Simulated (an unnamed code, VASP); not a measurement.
# Timings for ThGe: PBE, HSE06 and more

The system is a crystal of composition ThGe. A run at the HSE06 level (2 atoms, 6×6×6 k mesh) finished in 11 s in the unnamed code, on 4 threads of an AMD EPYC 9R45 (Zen 5).

Cell: 2 atoms, space group Fm-3m, edges of 4.275 Å, angles of 60°, 27.63 Å³ per atom. Single points with forces and stress, computed with the unnamed code. Settings: a 6×6×6 k mesh; no spin polarisation.

| Method | Basis | Gap (eV) | Pressure (GPa) | Wall time | Hardware | Notes |
| --- | --- | --- | --- | --- | --- | --- |
| BLYP-D3(BJ) | PAW, 420 eV | none | 0.4 | 0.49 s | 4 threads, AMD EPYC 9R14 (Zen 4) |  |
| PBE | PAW, 420 eV | none | 1.8 | 0.38 s | 4 threads, AMD EPYC 9R14 (Zen 4) |  |
| r²SCAN-D3(BJ)-ATM | PAW, 500 eV | none | 1.4 | 0.83 s | 4 threads, AMD EPYC 9R14 (Zen 4) |  |
| HSE06 | PAW, 420 eV | none | 1.2 | 11 s | 4 threads, AMD EPYC 9R45 (Zen 5) | also DOS and populations |

No ratio to PBE is drawn for r²SCAN-D3(BJ)-ATM or HSE06, since the runs differ in hardware or settings.

The cell is the same as above. Single points, computed with VASP 6.6.1. Settings: no spin polarisation.

| Method | Basis | k mesh | Gap (eV) | Pressure (GPa) | Hardware | Notes |
| --- | --- | --- | --- | --- | --- | --- |
| PBE | PAW (Ge_d, Th), 520 eV | 9×9×9 | none | 1.7 | 1 MPI rank, Intel Xeon Platinum 8488C (Sapphire Rapids) |  |
| r²SCAN | PAW (Ge_d, Th), 800 eV | 4×4×4 | none | 1.6 | 1 MPI rank, AMD EPYC (Zen 5) | also fields on a grid |
| PBE0-D4 | PAW (Ge_d, Th), 410 eV | 4×4×4 | none | −2.1 | 1 MPI rank, Intel Xeon Platinum 8488C (Sapphire Rapids) |  |

The HSE06 run was launched with `dft run input.yaml --threads 4 --pin off --max-ram 6144MiB --backend cpu --events-out ev --progress --plain --runs-dir out`.

Times are wall-clock times, each measured once on a shared host, where other jobs can slow it. The times of the unnamed code are those of a development build of December 2026. The 4×4×4 mesh is coarse, and a denser one would cost more. The results hold for the settings shown, and need not be converged.
